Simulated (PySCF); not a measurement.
The cost of calculations on C7H14O2

C7H14O2 (SMILES CCCC(C)C(=O)OC) has 23 atoms, and is taken here as neutral and with spin multiplicity 1. A run at the ωB97X-D3(BJ)/ma-def2-SVP level (232 basis functions) took 21 s in PySCF, on 1 thread of an Arm Neoverse V1. Every run below took under five minutes.

Neighbour distances: C–O 1.21 to 1.42 Å, C–C 1.51 to 1.53 Å, C–H 1.10 Å. Single points, computed with PySCF 2.14.0 (with in-house routines). Settings: ma-def2-SVP (232 functions); density fitting. Each one ran with 1 thread of an Arm Neoverse V1.

Method        Energy (hartree)  HOMO–LUMO gap (eV)  Dipole (D)  Wall time
M06-L         −425.28353        6.06                1.69        64 s
ωB97X-D3(BJ)  −425.53460        12.15               1.73        21 s

No ratio is drawn from the two times, since the runs differ in settings.

Each time is the wall time of a single run on a host shared with other jobs, which makes it rough. Results belong to these settings; their convergence is not shown here.
